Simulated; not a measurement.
# How long does CCSD(T) take for C4Be?

C4Be has 5 atoms, and is taken here with a charge of +1 and with spin multiplicity 2. A run at the CCSD(T)/def2-TZVPP level (143 basis functions) needed 37 s, on 4 threads of an Arm Neoverse V1, building on an earlier run. Every run below took under a minute.

Neighbour distances: C–C 1.25 to 1.41 Å, Be–C 1.74 to 1.76 Å. Single points, run with an electronic-structure code. Settings: unrestricted; no search from other starts; started from an earlier run. Each one ran with 4 threads of an Arm Neoverse V1.
- PBE-D4 (def2-TZVP, 143 functions): 3.0 s; energy −166.38579 hartree
- r²SCAN-D4 (def2-TZVP, 143 functions): 7.0 s; energy −166.50675 hartree
- PBE0-D4 (def2-TZVP, 143 functions): 3.7 s; energy −166.38309 hartree
- CCSD(T) (def2-TZVPP, 143 functions; 4 frozen orbitals): 37 s; energy −166.22732 hartree, correlation energy −0.65484 hartree

No ratio to PBE-D4/def2-TZVP is drawn for r²SCAN-D4/def2-TZVP, PBE0-D4/def2-TZVP or CCSD(T)/def2-TZVPP, because of different settings or a start from an earlier run. ⟨S²⟩ of the unrestricted determinant reaches 1.19, against 0.75 for a pure spin state.

The CCSD(T)/def2-TZVPP run was launched with `dft run in.yaml --threads 4 --pin off --events-out ev --progress --plain --max-ram 3916MiB`.

Each time is the wall time of a single run on a shared host, where other jobs can slow it. The program was a development build of December 2026, and later builds may differ in speed. The results hold for the settings shown, and need not be converged.
